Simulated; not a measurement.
# How long does r²SCAN take for CH6B2N?

CH6B2N (SMILES B[NH+]1BC1) has 10 atoms, and is taken here with a charge of +1 and with spin multiplicity 1. A run at the r²SCAN-D4/def2-SVP level (86 basis functions) needed 0.64 s, on 2 threads of an Intel Xeon 6975P-C (Granite Rapids).

Neighbour distances include: C–N 1.50 Å, B–N 1.46 to 1.50 Å, B–C 1.49 Å, N–H 1.02 Å. Single points, run with an electronic-structure code. Each run used 2 threads of an Intel Xeon 6975P-C (Granite Rapids).

| Method | Basis | Energy (hartree) | HOMO–LUMO gap (eV) | Wall time | Notes |
| --- | --- | --- | --- | --- | --- |
| r²SCAN-D4 | def2-SVP (86 functions) | −145.64873 | 5.32 | 0.64 s | no search from other starts |
| HF | STO-3G (26 functions) | −143.18530 | – | 0.08 s |  |

No ratio is drawn from the two times, since the runs differ in settings.

The r²SCAN-D4/def2-SVP run was launched with `dft run input.yaml --threads 2 --pin off --max-ram 4350MiB --events-out events.jsonl --progress --plain --runs-dir runs`.

Times are wall-clock times, each measured once on a shared host, where other jobs can slow it. The program was a development build of December 2026, and later builds may differ in speed. Unless noted, its times include a search for a lower state from other starts. Results belong to these settings; their convergence is not shown here.
